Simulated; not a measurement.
# CCl3NOTi: results and run times by method

CCl3NOTi (SMILES O=C=[N][Ti]([Cl])([Cl])[Cl]) has 7 atoms, and is taken here as neutral and with spin multiplicity 3, which need not be its ground state. A run at the CCSD(T)/def2-SVP level (127 basis functions) needed 3.0 min, on 2 threads of an Arm Neoverse V1. Every run below took under five minutes.

Neighbour distances: Ti–Cl 2.20 to 2.38 Å, Ti–N 1.88 Å, C–O 1.16 Å, C–N 1.21 Å. Single points, run with an electronic-structure code. Settings: unrestricted. Each one ran with 2 threads of an Arm Neoverse V1.

| Method | Basis | Energy (hartree) | Correlation energy (hartree) | Wall time | Notes |
| --- | --- | --- | --- | --- | --- |
| MP2 | def2-TZVPP (283 functions) | −2395.88185 | −1.47592 | 2.3 min | 23 frozen orbitals |
| CCSD(T) | def2-SVP (127 functions) | −2394.78470 | −1.16864 | 3.0 min | 23 frozen orbitals |

No ratio is drawn from the two times, since the runs differ in settings.

Another geometry was used too. Neighbour distances: Ti–Cl 2.16 Å, Ti–N 1.83 Å, C–O 1.16 Å, C–N 1.21 Å. Single point, computed with an electronic-structure code. Settings: def2-SVPD (178 functions); unrestricted. PBE0 took 1.7 min on 2 threads of an Arm Neoverse V1. Result: energy −2396.79984 hartree.

Another geometry was used too. Neighbour distances: Ti–Cl 2.13 to 2.28 Å, Ti–N 1.85 Å, C–O 1.16 Å, C–N 1.19 Å. Single point, computed with an electronic-structure code. Settings: def2-SVP (127 functions); unrestricted; no search from other starts. r²SCAN-D4 took 13 s on 2 threads of an Arm Neoverse V1. Result: energy −2397.45598 hartree.

The CCSD(T)/def2-SVP run was launched with `dft run input.yaml --threads 2 --pin off --max-ram 6090MiB --events-out events.jsonl --progress --plain --runs-dir runs`.

Each time is the wall time of a single run on a host shared with other jobs, which makes it rough. The program was a development build of December 2026, and later builds may differ in speed. Unless noted, its times include a search for a lower state from other starts. The results hold for the settings shown, and need not be converged.
